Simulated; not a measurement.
C5H9OS at 2 levels of theory: results, times and hardware

C5H9OS (SMILES CC(C)[S+]1CC1=O) has 16 atoms, and is taken here with a charge of +1 and with spin multiplicity 1. A run at the r²SCAN-D4/def2-SVP level (147 basis functions) finished in 1.9 s, on 4 threads of an Arm Neoverse V2. Every run below took under ten seconds.

Neighbour distances: C–S 1.86 to 2.00 Å, C–O 1.15 Å, C–C 1.41 to 1.52 Å, C–H 1.09 Å. Single points, computed with an electronic-structure code. Each run used 4 threads of an Arm Neoverse V2.

Method     Basis                     Energy (hartree)  Wall time  Notes
r²SCAN-D4  def2-SVP (147 functions)  −668.54508        1.9 s      no search from other starts
HF         STO-3G (48 functions)     −659.05471        0.20 s

No cost ratio is given, since the runs differ in settings.

The r²SCAN-D4/def2-SVP run was launched with:
    dft run input.yaml --threads 4 --pin off --max-ram 7830MiB --events-out events.jsonl --progress --plain --runs-dir runs

Times are wall-clock times, each measured once on a shared host, where other jobs can slow it. The program was a development build of December 2026, and later builds may differ in speed. Unless noted, its times include a search for a lower state from other starts. The results hold for the settings shown, and need not be converged.
